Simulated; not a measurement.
# PbSn2S3: results and run times by method

The system is a crystal of composition PbSn2S3. A run at the r²SCAN level (6 atoms, 8×8×8 k mesh) needed 21 s, on 2 threads of an Arm Neoverse V2.

Cell: 6 atoms, space group I4/mmm, edges of 9.280 Å, angles of 154.2°, 154.2° and 36.9°, 25.28 Å³ per atom. Single points with forces, stress and bands on a path, run with an electronic-structure code. Settings: an 8×8×8 k mesh; no spin polarisation. Hardware for each run: 2 threads of an Arm Neoverse V2.

| Method | Basis | Gap (eV) | Pressure (GPa) | Largest force (eV/Å) | Wall time |
| --- | --- | --- | --- | --- | --- |
| PBE | PAW, 420 eV | none | 1.0 | 0.029 | 11 s |
| r²SCAN | PAW, 500 eV | 0.11 | 0.0 | 0.001 | 21 s |

No ratio is drawn from the two times, since the runs differ in settings.

The r²SCAN run was launched with `dft run input.yaml --threads 2 --pin off --max-ram 3686MiB --backend cpu --events-out ev --progress --plain --runs-dir out`.

Each time is the wall time of a single run on a shared host, where other jobs can slow it. The times of the program are those of a development build of December 2026. Gaps are read on the k mesh, which can miss the band edges. The results hold for the settings shown, and need not be converged.
